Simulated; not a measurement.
# What PBE and r²SCAN cost for NaO2

The system is a crystal of composition NaO2. A relaxation of cell and atoms at the r²SCAN level (6 atoms, 10×8×12 k mesh) needed 7.0 min, on 1 thread of an Intel Xeon Platinum 8488C (Sapphire Rapids). Every run below took under ten minutes.

Starting cell: 6 atoms, space group Pnnm, edges of 4.183, 5.570 and 3.369 Å, angles of 90°, 13.08 Å³ per atom. Relaxations of cell and atoms, run with an electronic-structure code. Further output: populations. Settings: a 10×8×12 k mesh; spin-polarised.

| Method | Basis | Relaxed volume (Å³/atom) | Gap (eV) | Net moment (μB) | Wall time | Hardware |
| --- | --- | --- | --- | --- | --- | --- |
| PBE | PAW, 420 eV | 13.94 | none | 2.00 | 9.8 min | 1 thread, Arm Neoverse V1 |
| r²SCAN | PAW, 500 eV | 13.29 | 0.30 | 2.00 | 7.0 min | 1 thread, Intel Xeon Platinum 8488C (Sapphire Rapids) |

No cost ratio is given, since the runs differ in hardware and settings.

The r²SCAN run was launched with `dft run input.yaml --threads 1 --pin off --max-ram 2560MiB --backend cpu --events-out ev --progress --plain --runs-dir out`.

Times are wall-clock times, each measured once on a shared host, where other jobs can slow it. The times of the program are those of a development build of December 2026. With spin, its times can include a search for a lower state. Gaps are read on the k mesh, which can miss the band edges. Some runs may not have reached the lowest state. The results hold for the settings shown, and need not be converged.
